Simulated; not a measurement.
The cost of calculations on CH4SiSn

CH4SiSn (SMILES C[Si]=[SnH+]) has 7 atoms, and is taken here with a charge of +1 and with spin multiplicity 2. A run at the r²SCAN-D4/def2-SVP level (78 basis functions) finished in 4.2 s, on 1 thread of an Arm Neoverse V2. Every run below took under ten seconds.

Neighbour distances: Sn–Si 2.60 Å, Si–C 1.90 Å, Sn–H 1.89 Å, C–H 1.09 Å. Single points, computed with an electronic-structure code. Settings: unrestricted. Each run used 1 thread of an Arm Neoverse V2.

Method     Basis                    Energy (hartree)  Wall time  Notes
r²SCAN-D4  def2-SVP (78 functions)  −543.87945        4.2 s      no search from other starts; core potential
HF         STO-3G (45 functions)    −6288.38319       4.8 s

No cost ratio is given, since the runs differ in settings.

The r²SCAN-D4/def2-SVP run was launched with:
    dft run input.yaml --threads 1 --pin off --max-ram 2610MiB --events-out events.jsonl --progress --plain --runs-dir runs

Each time is the wall time of a single run on a host shared with other jobs, which makes it rough. The times of the program are those of a development build of December 2026. Unless noted, its times include a search for a lower state from other starts. The results hold for the settings shown, and need not be converged.
